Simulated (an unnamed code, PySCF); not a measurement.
What PBE and CCSD(T) cost for C4H4O2

C4H4O2 (SMILES O=C1C=CCO1) has 10 atoms, and is taken here as neutral and with spin multiplicity 3, which need not be its ground state. A run at the CCSD(T)/cc-pVDZ level (104 basis functions) took 2.9 min in the unnamed code, on 1 thread of an Intel Xeon 6975P-C (Granite Rapids).

Neighbour distances: C–O 1.19 to 1.41 Å, C–C 1.33 to 1.49 Å, C–H 1.08 to 1.10 Å. Single points, computed with the unnamed code. Settings: cc-pVDZ (104 functions); unrestricted. Each one ran with 1 thread of an Intel Xeon 6975P-C (Granite Rapids).

Method   Energy (hartree)  Correlation energy (hartree)  Wall time  Notes
PBE      −304.78284        –                             19 s
SVWN5    −302.64242        –                             8.4 s
r²SCAN   −304.98176        –                             23 s
HF       −303.41761        –                             8.1 s
B3LYP    −305.12874        –                             16 s
PBE0     −304.79755        –                             16 s
ωB97M-V  −305.02260        –                             84 s
MP2      −304.24223        −0.82462                      9.3 s      6 frozen orbitals
CCSD(T)  −304.31784        −0.90023                      2.9 min    6 frozen orbitals

No ratio to PBE is drawn for the higher levels, because of different settings or searches for a lower state. MP2 gives 92 % of the correlation energy of CCSD(T).

Another geometry was used too. Neighbour distances: C–O 1.20 to 1.41 Å, C–C 1.33 to 1.49 Å, C–H 1.07 to 1.10 Å. Single points, computed with PySCF 2.14.0. Settings: cc-pVDZ (104 functions); unrestricted. Each run used 1 thread of an Arm Neoverse V1.

Method  Energy (hartree)  Dipole (D)  Notes
PBE     −304.78241        3.27
r²SCAN  −304.98147        4.26
PBE0    −304.79734        4.35
B2PLYP  −304.83069        –           6 frozen orbitals

The CCSD(T) run was launched with:
    dft run in.yaml --threads 1 --pin off --max-ram 3480MiB --events-out events.jsonl --progress --plain --runs-dir runs

Each time is the wall time of a single run on a host shared with other jobs, which makes it rough. The unnamed code was a development build of December 2026, and later builds may differ in speed. Unless noted, its times include a search for a lower state from other starts. Results belong to these settings; their convergence is not shown here.
